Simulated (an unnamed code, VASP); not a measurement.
# How long does r²SCAN take for LiAlGeO4?

The system is a periodic cell of composition LiAlGeO4. A run at the r²SCAN level (42 atoms, 3×3×3 k mesh) finished in 88 s in the unnamed code, on 1 thread of an Intel Xeon Platinum 8488C (Sapphire Rapids).

Cell: 42 atoms, space group R3, edges of 8.518 Å, angles of 107.9°, 11.96 Å³ per atom. Single points with forces, stress, populations and field gradients, computed with the unnamed code. Settings: a 3×3×3 k mesh; no spin polarisation. Each run used 1 thread of an Intel Xeon Platinum 8488C (Sapphire Rapids).

| Method | Basis | Gap (eV) | Pressure (GPa) | Largest force (eV/Å) | Wall time |
| --- | --- | --- | --- | --- | --- |
| PBE | PAW, 420 eV | 4.13 | 5.3 | 0.353 | 49 s |
| r²SCAN | PAW, 500 eV | 4.76 | −0.1 | 0.121 | 88 s |

No ratio is drawn from the two times, since the runs differ in settings.

The cell is the same as above. Single point with forces, stress and field gradients, computed with VASP 6.6.1. Settings: plane waves to 720 eV with PAW (Al, Ge_d, Li_sv, O); a 3×3×3 k mesh; no spin polarisation. r²SCAN result: gap 4.74 eV, pressure 0.1 GPa, largest force 0.018 eV/Å.

The r²SCAN (unnamed code) run was launched with `dft run input.yaml --threads 1 --pin off --max-ram 2560MiB --backend cpu --events-out ev --progress --plain --runs-dir out`.

Times are wall-clock times, each measured once on a shared host, where other jobs can slow it. The times of the unnamed code are those of a development build of December 2026. Gaps are read on the k mesh, which can miss the band edges. Results belong to these settings; their convergence is not shown here.
